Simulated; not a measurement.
How long does CCSD(T) take for C4H3F3N2?

C4H3F3N2 (SMILES FC(F)(F)n1ccnc1) has 12 atoms, and is taken here as neutral and with spin multiplicity 1. A run at the CCSD(T)/def2-SVP level (141 basis functions) took 85 s, on 2 threads of an Arm Neoverse V1. Every run below took under five minutes.

Neighbour distances: C–F 1.34 to 1.35 Å, C–N 1.31 to 1.43 Å, C–C 1.38 Å, C–H 1.09 to 1.10 Å. Single points, run with an electronic-structure code. Each one ran with 2 threads of an Arm Neoverse V1.

Method   Basis                       Energy (hartree)  Correlation energy (hartree)  Wall time  Notes
MP2      def2-TZVPP (321 functions)  −562.42194        −1.76683                      21 s       9 frozen orbitals
CCSD(T)  def2-SVP (141 functions)    −561.45232        −1.46435                      85 s       9 frozen orbitals

No ratio is drawn from the two times, since the runs differ in settings.

Another geometry was used too. Neighbour distances: C–F 1.33 to 1.34 Å, C–N 1.29 to 1.40 Å, C–C 1.36 Å, C–H 1.07 Å. Single point, computed with an electronic-structure code. Settings: def2-SVP (141 functions); no search from other starts. r²SCAN-D4 took 4.8 s on 2 threads of an Arm Neoverse V1. Result: energy −562.57209 hartree, HOMO–LUMO gap 5.42 eV.

The CCSD(T)/def2-SVP run was launched with:
    dft run input.yaml --threads 2 --pin off --max-ram 5220MiB --events-out events.jsonl --progress --plain --runs-dir runs

Times are wall-clock times, each measured once on a shared host, where other jobs can slow it. The times of the program are those of a development build of December 2026. Unless noted, its times include a search for a lower state from other starts. The results hold for the settings shown, and need not be converged.
